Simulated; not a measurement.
# How long does CCSD(T) take for InBGeH3Cl?

InBGeH3Cl has 7 atoms, and is taken here as neutral and with spin multiplicity 1. A run at the CCSD(T)/def2-SVP level (105 basis functions) took 12 s, on 2 threads of an Arm Neoverse V1. Every run below took under a minute.

Neighbour distances include: In–Ge 3.00 Å, In–Cl 2.78 Å, Ge–Cl 2.42 Å, B–Ge 2.01 Å. Single points, computed with an electronic-structure code. Settings: core potential. Hardware for each run: 2 threads of an Arm Neoverse V1.

| Method | Basis | Energy (hartree) | Correlation energy (hartree) | HOMO–LUMO gap (eV) | Dipole (D) | Wall time | Notes |
| --- | --- | --- | --- | --- | --- | --- | --- |
| PBE0 | def2-TZVPD (220 functions) | −2753.61087 | – | 3.52 | 5.09 | 12 s | also forces |
| MP2 | def2-TZVPP (213 functions) | −2751.38647 | −0.82891 | – | – | 7.5 s | 19 frozen orbitals |
| CCSD(T) | def2-SVP (105 functions) | −2750.68603 | −0.58135 | – | – | 12 s | 19 frozen orbitals |

No ratio to PBE0/def2-TZVPD is drawn for MP2/def2-TZVPP or CCSD(T)/def2-SVP, since the runs differ in settings.

The CCSD(T)/def2-SVP run was launched with `dft run input.yaml --threads 2 --pin off --max-ram 4350MiB --events-out events.jsonl --progress --plain --runs-dir runs`.

Times are wall-clock times, each measured once on a host shared with other jobs, which makes it rough. The program was a development build of December 2026, and later builds may differ in speed. Unless noted, its times include a search for a lower state from other starts. The results hold for the settings shown, and need not be converged.
